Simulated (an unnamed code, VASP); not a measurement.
# Sr2HfO4: results and run times by method

The system is a crystal of composition Sr2HfO4. A relaxation of cell and atoms at the r²SCAN+rVV10 level (7 atoms, 6×6×6 k mesh) took 1.9 min in the unnamed code, on 2 threads of an AMD EPYC 7R13 (Zen 3).

Starting cell: 7 atoms, space group I-4, edges of 6.804 Å, angles of 134.8°, 134.8° and 65.8°, 22.28 Å³ per atom. Relaxation of cell and atoms, computed with the unnamed code. Settings: plane waves to 500 eV with PAW; a 6×6×6 k mesh; no spin polarisation. r²SCAN+rVV10 took 1.9 min on 2 threads of an AMD EPYC 7R13 (Zen 3). Result: relaxed volume 22.44 Å³/atom, gap 3.40 eV.

Another cell: 14 atoms, edges of 6.808, 13.617 and 6.807 Å, angles of 135.3°, 134.5° and 65.7°, 22.28 Å³ per atom. Single point with forces and stress, computed with VASP 6.6.1. Settings: plane waves to 600 eV with PAW (Hf_pv, O, Sr_sv); a 4×2×6 k mesh; no spin polarisation; PBEsol with 1 MPI rank on an AMD EPYC (Zen 5). Result: gap 3.08 eV, pressure 0.0 GPa, largest force 0.122 eV/Å.

The r²SCAN+rVV10 run was launched with `dft run input.yaml --threads 2 --pin off --max-ram 29491MiB --backend cpu --events-out ev --progress --plain --runs-dir out`.

Times are wall-clock times, each measured once on a host shared with other jobs, which makes it rough. The unnamed code was a development build of December 2026, and later builds may differ in speed. Gaps are read on the k mesh, which can miss the band edges. The results hold for the settings shown, and need not be converged.
